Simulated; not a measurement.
# C7H5ClS: results and run times by method

C7H5ClS (SMILES CC(=S)C#CC#CCCl) has 14 atoms, and is taken here as neutral and with spin multiplicity 1. A run at the CCSD(T)/def2-SVP level (159 basis functions) finished in 16 s, on 4 threads of an Intel Xeon 6975P-C (Granite Rapids). Every run below took under a minute.

Neighbour distances: C–Cl 1.82 Å, C–S 1.65 Å, C–C 1.23 to 1.50 Å, C–H 1.10 Å. Single points, run with an electronic-structure code. Hardware for each run: 4 threads of an Intel Xeon 6975P-C (Granite Rapids).

| Method | Basis | Energy (hartree) | Correlation energy (hartree) | Wall time | Notes |
| --- | --- | --- | --- | --- | --- |
| MP2 | def2-TZVPP (371 functions) | −1126.44161 | −1.45308 | 10 s | 17 frozen orbitals |
| CCSD(T) | def2-SVP (159 functions) | −1125.67572 | −1.28044 | 16 s | 17 frozen orbitals |

No cost ratio is given, since the runs differ in settings.

Another geometry was used too. Neighbour distances: C–Cl 1.81 Å, C–S 1.64 Å, C–C 1.21 to 1.49 Å, C–H 1.09 Å. Single point, run with an electronic-structure code. Settings: def2-SVP (159 functions); no search from other starts. r²SCAN-D4 took 1.1 s on 4 threads of an Intel Xeon 6975P-C (Granite Rapids). Result: energy −1127.32369 hartree.

The CCSD(T)/def2-SVP run was launched with `dft run input.yaml --threads 4 --pin off --max-ram 7830MiB --events-out events.jsonl --progress --plain --runs-dir runs`.

Each time is the wall time of a single run on a host shared with other jobs, which makes it rough. The program was a development build of December 2026, and later builds may differ in speed. Unless noted, its times include a search for a lower state from other starts. Results belong to these settings; their convergence is not shown here.
